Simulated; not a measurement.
# C10H8CrO3S at 9 levels of theory: results, times and hardware

C10H8CrO3S has 23 atoms, and is taken here as neutral and with spin multiplicity 1. A run at the CCSD(T)/def2-SVP level (271 basis functions) took 15 s, on one NVIDIA H100 GPU and 2 threads of an AMD EPYC 7R13 (Zen 3), building on an earlier run. Every run below took under a minute.

Neighbour distances include: Cr–C 1.83 to 2.25 Å, C–S 1.77 to 1.82 Å, C–O 1.17 Å, C–C 1.42 to 1.43 Å. Single points, computed with an electronic-structure code. Settings: no search from other starts; started from an earlier run. Each one ran with one NVIDIA H100 GPU and 2 threads of an AMD EPYC 7R13 (Zen 3).

| Method | Basis | Energy (hartree) | Correlation energy (hartree) | HOMO–LUMO gap (eV) | Dipole (D) | Wall time | Notes |
| --- | --- | --- | --- | --- | --- | --- | --- |
| LDA | def2-TZVP (533 functions) | −2045.89921 | – | 3.12 | – | 3.0 s | density fitting |
| PBE-D4 | def2-TZVP (533 functions) | −2053.51885 | – | 3.12 | 5.15 | 3.1 s | density fitting; also forces |
| r²SCAN-D4 | def2-TZVP (533 functions) | −2054.21291 | – | 3.37 | 5.34 | 4.1 s | density fitting; also forces |
| PBE0-D4 | def2-TZVP (533 functions) | −2053.51049 | – | 4.96 | – | 2.5 s | density fitting |
| r²SCANh-D4 | def2-TZVP (533 functions) | −2054.13661 | – | 4.07 | – | 4.4 s | density fitting |
| PBE-QIDH | def2-TZVP (533 functions) | −2053.18888 | – | – | – | 5.5 s | 23 frozen orbitals; density fitting |
| MP2 | def2-TZVP (533 functions) | −2052.04376 | −3.18868 | – | – | 6.0 s | 23 frozen orbitals |
| RPA@PBE | def2-TZVP (533 functions) | −2053.25390 | −4.63560 | – | – | 6.5 s | 23 frozen orbitals |
| CCSD(T) | def2-SVP (271 functions) | −2050.54301 | −2.66767 | – | – | 15 s | 23 frozen orbitals |

No ratio to PBE-D4/def2-TZVP is drawn for the higher levels, because of different settings or a start from an earlier run.

The CCSD(T)/def2-SVP run was launched with `dft run in.yaml --threads 2 --pin off --events-out ev --progress --plain --max-ram 22528MiB --backend cuda --devices 0, --max-vram 18GiB`.

Each time is the wall time of a single run on a host shared with other jobs, which makes it rough. Other jobs may have used the GPU too. The program was a development build of December 2026, and later builds may differ in speed. Results belong to these settings; their convergence is not shown here.
